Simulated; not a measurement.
# BAsH2: results and run times by method

BAsH2 has 4 atoms, and is taken here as neutral and with spin multiplicity 1. A run at the CCSD(T)/def2-QZVPP level (206 basis functions) took 30 s, on 1 thread of an Arm Neoverse V2. Every run below took under five minutes.

Neighbour distances: B–As 1.99 Å, As–H 1.53 Å, B–H 1.19 Å. Single points, computed with an electronic-structure code. Settings: def2-QZVPP (206 functions). Hardware for each run: 1 thread of an Arm Neoverse V2.

| Method | Energy (hartree) | Correlation energy (hartree) | Wall time | Notes |
| --- | --- | --- | --- | --- |
| BLYP | −2261.92865 | – | 24 s | unrestricted |
| PBE | −2261.50660 | – | 23 s | unrestricted |
| B97M-V | −2261.47722 | – | 1.8 min | unrestricted |
| r²SCAN | −2261.85247 | – | 73 s | unrestricted |
| HF | −2260.00926 | – | 47 s | unrestricted |
| B3LYP | −2261.93393 | – | 20 s | unrestricted |
| PBE0 | −2261.56783 | – | 22 s | unrestricted |
| ωB97M-V | −2261.73151 | – | 66 s | unrestricted |
| B2PLYP | −2261.44447 | – | 76 s | 15 frozen orbitals; unrestricted |
| CCSD(T) | −2260.28673 | −0.29135 | 30 s | 15 frozen orbitals |

No ratio to PBE is drawn for the higher levels, because of different settings or searches for a lower state. ⟨S²⟩ of the unrestricted determinant reaches 1.02, against 0.00 for a pure spin state.

The CCSD(T) run was launched with `dft run in.yaml --threads 1 --pin off --events-out ev --progress --plain --max-ram 2393MiB`.

Each time is the wall time of a single run on a host shared with other jobs, which makes it rough. The times of the program are those of a development build of December 2026. Unless noted, its times include a search for a lower state from other starts. The results hold for the settings shown, and need not be converged.
